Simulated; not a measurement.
# C2H6F2SSi2: results and run times by method

C2H6F2SSi2 (SMILES C=C[SiH2]S[SiH](F)F) has 13 atoms, and is taken here as neutral and with spin multiplicity 1. A run at the CCSD(T)/def2-TZVPP level (334 basis functions) took 6.5 s, on one NVIDIA H100 GPU and 2 threads of an AMD EPYC 7R13 (Zen 3). Every run below took under ten seconds.

Neighbour distances include: Si–S 2.10 to 2.16 Å, Si–F 1.59 Å, Si–C 1.85 Å, C–C 1.33 Å. Single points, computed with an electronic-structure code. Hardware for each run: one NVIDIA H100 GPU and 2 threads of an AMD EPYC 7R13 (Zen 3).

| Method | Basis | Energy (hartree) | Correlation energy (hartree) | HOMO–LUMO gap (eV) | Dipole (D) | Wall time | Notes |
| --- | --- | --- | --- | --- | --- | --- | --- |
| PBE-D4 | def2-TZVPP (334 functions) | −1256.25332 | – | 5.01 | 0.88 | 2.6 s | also forces |
| r²SCAN-D4 | def2-TZVPP (334 functions) | −1256.81201 | – | 5.49 | 0.90 | 2.8 s | also forces |
| PBE0-D4 | def2-TZVPP (334 functions) | −1256.35378 | – | 7.23 | – | 2.0 s |  |
| ωB97M-V | def2-TZVPP (334 functions) | −1256.86893 | – | 11.48 | 0.86 | 3.5 s | also forces |
| ωB97X-V | def2-TZVPP (334 functions) | −1256.77404 | – | 11.79 | – | 2.8 s |  |
| B2PLYP | def2-TZVPP (334 functions) | −1256.47285 | – | – | – | 2.7 s | 19 frozen orbitals |
| MP2 | def2-QZVPP (618 functions) | −1255.22522 | −1.33683 | – | – | 3.9 s | 19 frozen orbitals |
| CCSD(T) | def2-TZVPP (334 functions) | −1255.18156 | −1.33586 | – | – | 6.5 s | 19 frozen orbitals |

No ratio to PBE-D4/def2-TZVPP is drawn for the higher levels, because of different settings or a GPU on a shared host.

The CCSD(T)/def2-TZVPP run was launched with `dft run in.yaml --threads 2 --pin off --events-out ev --progress --plain --max-ram 22528MiB --backend cuda --devices 0, --max-vram 18GiB`.

Each time is the wall time of a single run on a host shared with other jobs, which makes it rough. Other jobs may have used the GPU too. The program was a development build of December 2026, and later builds may differ in speed. Unless noted, its times include a search for a lower state from other starts. Results belong to these settings; their convergence is not shown here.
